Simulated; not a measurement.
# How long does r²SCAN take for BBr3?

The system is a crystal of composition BBr3. A relaxation of cell and atoms at the r²SCAN+rVV10 level (8 atoms, 6×6×8 k mesh) took 2.0 min, on 4 threads of an Arm Neoverse V1. Every run below took under five minutes.

Starting cell: 8 atoms, space group P6_3/mmc, edges of 9.938, 9.938 and 2.980 Å, angles of 90°, 90° and 120°, 31.86 Å³ per atom. Relaxation of cell and atoms, computed with an electronic-structure code. Settings: plane waves to 500 eV with PAW; a 6×6×8 k mesh; no spin polarisation. r²SCAN+rVV10 took 2.0 min on 4 threads of an Arm Neoverse V1. Result: relaxed volume 28.43 Å³/atom, gap 0.19 eV.

Starting cell: 8 atoms, space group P6_3/mmc, edges of 5.668, 5.668 and 10.088 Å, angles of 90°, 90° and 120°, 35.09 Å³ per atom. Relaxation of cell and atoms, run with an electronic-structure code. Settings: plane waves to 420 eV with PAW; a 3×3×2 k mesh; no spin polarisation. PBE took 66 s on 1 thread of an Arm Neoverse V1. Result: relaxed volume 36.02 Å³/atom, gap 1.81 eV.

The r²SCAN+rVV10 run was launched with `dft run input.yaml --threads 4 --pin off --max-ram 4608MiB --backend cpu --events-out ev --progress --plain --runs-dir out`.

Times are wall-clock times, each measured once on a shared host, where other jobs can slow it. The times of the program are those of a development build of December 2026. Gaps are read on the k mesh, which can miss the band edges. Results belong to these settings; their convergence is not shown here.
